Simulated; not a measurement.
C5H4OS2: results and run times by method

C5H4OS2 (SMILES O=C1C=CSC(=S)C1) has 12 atoms, and is taken here as neutral and with spin multiplicity 1. A run at the CCSD(T)/def2-SVP level (140 basis functions) needed 53 s, on 2 threads of an Arm Neoverse V2.

Neighbour distances: C–S 1.63 to 1.75 Å, C–O 1.21 Å, C–C 1.35 to 1.52 Å, C–H 1.09 to 1.11 Å. Single points, run with an electronic-structure code. Each run used 2 threads of an Arm Neoverse V2.

Method   Basis                       Energy (hartree)  Correlation energy (hartree)  Wall time  Notes
MP2      def2-TZVPP (326 functions)  −1063.03087       −1.35326                      22 s       16 frozen orbitals
CCSD(T)  def2-SVP (140 functions)    −1062.27736       −1.18428                      53 s       16 frozen orbitals

No ratio is drawn from the two times, since the runs differ in settings.

Another geometry was used too. Neighbour distances: C–S 1.62 to 1.76 Å, C–O 1.21 Å, C–C 1.34 to 1.53 Å, C–H 1.08 to 1.10 Å. Single point, run with an electronic-structure code. Settings: def2-SVP (140 functions); no search from other starts. r²SCAN-D4 took 3.9 s on 2 threads of an Arm Neoverse V2. Result: energy −1063.87345 hartree, HOMO–LUMO gap 2.32 eV.

The CCSD(T)/def2-SVP run was launched with:
    dft run input.yaml --threads 2 --pin off --max-ram 5220MiB --events-out events.jsonl --progress --plain --runs-dir runs

Times are wall-clock times, each measured once on a host shared with other jobs, which makes it rough. The times of the program are those of a development build of December 2026. Unless noted, its times include a search for a lower state from other starts. The results hold for the settings shown, and need not be converged.
